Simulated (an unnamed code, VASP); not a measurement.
# What r²SCAN cost for Ru3PdN

The system is a crystal of composition Ru3PdN. A relaxation of cell and atoms at the r²SCAN level (5 atoms, 6×6×6 k mesh) finished in 2.6 min in the unnamed code, on 1 thread of an Arm Neoverse V1.

Starting cell: 5 atoms, space group Pm-3m, edges of 4.084 Å, angles of 90°, 13.62 Å³ per atom. Relaxation of cell and atoms, computed with the unnamed code. Further output: populations. Settings: plane waves to 500 eV with PAW; a 6×6×6 k mesh; spin-polarised. r²SCAN took 2.6 min on 1 thread of an Arm Neoverse V1. Result: relaxed volume 12.69 Å³/atom, no gap.

Starting cell: 5 atoms, space group Pm-3m, edges of 3.936 Å, angles of 90°, 12.20 Å³ per atom. Relaxation of cell and atoms, computed with VASP 6.6.1. Settings: plane waves to 600 eV with PAW (N, Pd, Ru_pv); a 10×10×10 k mesh; no spin polarisation; PBEsol. Result: relaxed volume 12.47 Å³/atom, no gap.

A busy host probably lengthened the run of PBEsol.

The r²SCAN run was launched with `dft run input.yaml --threads 1 --pin off --max-ram 2560MiB --backend cpu --events-out ev --progress --plain --runs-dir out`.

Each time is the wall time of a single run on a shared host, where other jobs can slow it. The unnamed code was a development build of December 2026, and later builds may differ in speed. With spin, its times can include a search for a lower state. Some runs may not have reached the lowest state. The results hold for the settings shown, and need not be converged.
